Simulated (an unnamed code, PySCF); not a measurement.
# The cost of calculations on Al2F6

Al2F6 has 8 atoms, and is taken here as neutral and with spin multiplicity 1. A run at the CCSD(T)/def2-TZVPP level (270 basis functions) finished in 7.7 min in the unnamed code, on 4 threads of an Arm Neoverse V2.

Neighbour distances: Al–Al 2.74 Å, Al–F 1.63 to 1.80 Å. Single points, computed with the unnamed code. Hardware for each run: 4 threads of an Arm Neoverse V2.

| Method | Basis | Energy (hartree) | Correlation energy (hartree) | HOMO–LUMO gap (eV) | Wall time | Notes |
| --- | --- | --- | --- | --- | --- | --- |
| LDA | def2-TZVPP (270 functions) | −1078.85777 | – | 7.70 | 1.9 s |  |
| revPBE-D4 | def2-TZVPP (270 functions) | −1084.41918 | – | 7.86 | 2.4 s |  |
| B97M-V | def2-TZVPP (270 functions) | −1084.41226 | – | 8.58 | 8.5 s |  |
| r²SCAN-D4 | def2-TZVPP (270 functions) | −1084.46200 | – | 8.84 | 6.0 s | also forces |
| CAM-B3LYP-D4 | def2-TZVPP (270 functions) | −1084.64737 | – | 13.23 | 4.5 s |  |
| HSE06-D4 | def2-TZVPP (270 functions) | −1083.91057 | – | 10.01 | 3.9 s |  |
| PBE0-D4 | def2-TZVPP (270 functions) | −1083.94671 | – | 10.80 | 4.1 s |  |
| B2PLYP | def2-TZVPP (270 functions) | −1084.22309 | – | – | 7.0 s | 16 frozen orbitals |
| MP2 | def2-QZVPP (482 functions) | −1083.17080 | −1.81035 | – | 20 s | 16 frozen orbitals |
| RPA@PBE | def2-TZVPP (270 functions) | −1083.64695 | −2.43399 | – | 6.0 s | 16 frozen orbitals |
| CCSD(T) | def2-TZVPP (270 functions) | −1083.00597 | −1.69311 | – | 7.7 min | 16 frozen orbitals |

At the same numerical settings on the same kind of machine, B2PLYP/def2-TZVPP took about 3.6 times as long as LDA/def2-TZVPP, RPA@PBE/def2-TZVPP about 3.1 times and CCSD(T)/def2-TZVPP about 240 times. No ratio to LDA/def2-TZVPP is drawn for r²SCAN-D4/def2-TZVPP or MP2/def2-QZVPP, since the runs differ in settings.

Another geometry was used too. Neighbour distances: Al–Al 2.73 Å, Al–F 1.63 to 1.80 Å. Single points, computed with PySCF 2.14.0. Settings: density fitting. Hardware for each run: 2 threads of an Intel Xeon Platinum 8375C (Ice Lake).

| Method | Basis | Energy (hartree) | Correlation energy (hartree) | HOMO–LUMO gap (eV) | Notes |
| --- | --- | --- | --- | --- | --- |
| PBE-D4 | def2-TZVPP (270 functions) | −1083.90226 | – | 7.77 |  |
| r²SCAN-D4 | def2-TZVPP (270 functions) | −1084.46219 | – | 8.84 |  |
| PBE0-D4 | def2-TZVPP (270 functions) | −1083.94682 | – | 10.80 |  |
| PBE-QIDH | def2-TZVPP (270 functions) | −1083.71692 | – | – | 16 frozen orbitals |
| MP2 | def2-TZVPP (270 functions) | −1082.96240 | −1.64972 | – | 16 frozen orbitals |
| CCSD(T) | def2-SVP (120 functions) | −1081.63295 | −1.26400 | – | 16 frozen orbitals |

The CCSD(T)/def2-TZVPP run was launched with `dft run in.yaml --threads 4 --pin off --events-out ev --progress --plain --max-ram 11315MiB`.

Times are wall-clock times, each measured once on a host shared with other jobs, which makes it rough. The times of the unnamed code are those of a development build of December 2026. Unless noted, its times include a search for a lower state from other starts. Results belong to these settings; their convergence is not shown here.
